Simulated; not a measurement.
# The cost of calculations on CH3CdI

CH3CdI has 6 atoms, and is taken here as neutral and with spin multiplicity 1. A run at the CCSD(T)/def2-SVPD level (113 basis functions) finished in 32 s, on 4 threads of an Intel Xeon at 2.5 GHz. Every run below took under a minute.

Neighbour distances: Cd–I 2.61 Å, Cd–C 2.11 Å, C–H 1.09 Å. Single points, computed with an electronic-structure code. Each run used 4 threads of an Intel Xeon at 2.5 GHz.

| Method | Basis | Energy (hartree) | Correlation energy (hartree) | HOMO–LUMO gap (eV) | Dipole (D) | Wall time | Notes |
| --- | --- | --- | --- | --- | --- | --- | --- |
| PBE-D4 | def2-TZVP (139 functions) | −505.38832 | – | 4.39 | – | 7.0 s | no search from other starts; core potential; started from an earlier run |
| B97M-V | def2-TZVP (139 functions) | −505.42918 | – | 4.78 | – | 17 s | no search from other starts; core potential; started from an earlier run |
| r²SCAN-D4 | def2-TZVP (139 functions) | −505.60180 | – | 4.93 | 2.75 | 13 s | no search from other starts; core potential; started from an earlier run; also forces |
| HF | STO-3G (62 functions) | −12301.54701 | – | 14.86 | – | 3.7 s | no search from other starts |
| B3LYP-D4 | def2-TZVP (139 functions) | −505.61628 | – | 5.74 | – | 8.6 s | no search from other starts; core potential; started from an earlier run |
| PBE0-D4 | def2-TZVP (139 functions) | −505.41271 | – | 6.29 | – | 9.0 s | no search from other starts; core potential; started from an earlier run |
| ωB97M-V | def2-TZVP (139 functions) | −505.34368 | – | 10.01 | – | 21 s | no search from other starts; core potential; started from an earlier run |
| MP2 | def2-TZVP (139 functions) | −504.38841 | −1.17972 | – | – | 12 s | 5 frozen orbitals; no search from other starts; core potential; started from an earlier run |
| RPA@PBE | def2-TZVP (139 functions) | −504.73777 | −1.56998 | – | – | 16 s | 5 frozen orbitals; no search from other starts; core potential; started from an earlier run |
| CCSD(T) | def2-SVPD (113 functions) | −503.81825 | −0.69586 | – | – | 32 s | 5 frozen orbitals; core potential |

No ratio to PBE-D4/def2-TZVP is drawn for the higher levels, because of different settings or a start from an earlier run.

The CCSD(T)/def2-SVPD run was launched with `dft run in.yaml --threads 4 --pin off --events-out ev --progress --plain --max-ram 3916MiB`.

Each time is the wall time of a single run on a host shared with other jobs, which makes it rough. The program was a development build of December 2026, and later builds may differ in speed. Unless noted, its times include a search for a lower state from other starts. Results belong to these settings; their convergence is not shown here.
